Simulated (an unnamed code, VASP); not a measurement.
# How long does r²SCAN take for Sr2Sb3P?

The system is a crystal of composition Sr2Sb3P. A relaxation of cell and atoms at the r²SCAN+rVV10 level (6 atoms, 8×8×8 k mesh) finished in 7.3 min in the unnamed code, on 2 threads of an AMD EPYC 7R13 (Zen 3).

Starting cell: 6 atoms, space group Imm2, edges of 9.512 Å, angles of 154.1°, 151.2° and 39.1°, 30.17 Å³ per atom. Relaxation of cell and atoms, run with the unnamed code. Settings: plane waves to 500 eV with PAW; an 8×8×8 k mesh; no spin polarisation. r²SCAN+rVV10 took 7.3 min on 2 threads of an AMD EPYC 7R13 (Zen 3). Result: relaxed volume 31.09 Å³/atom, no gap.

The cell is the same as at the start above. Single point with forces and stress, run with VASP 6.6.1. Settings: plane waves to 500 eV with PAW (P, Sb, Sr_sv); a 6×6×6 k mesh; no spin polarisation; PBEsol. Result: no gap, pressure 0.2 GPa, largest force 0.012 eV/Å.

The r²SCAN+rVV10 run was launched with `dft run input.yaml --threads 2 --pin off --max-ram 29491MiB --backend cpu --events-out ev --progress --plain --runs-dir out`.

Each time is the wall time of a single run on a host shared with other jobs, which makes it rough. The times of the unnamed code are those of a development build of December 2026. The results hold for the settings shown, and need not be converged.
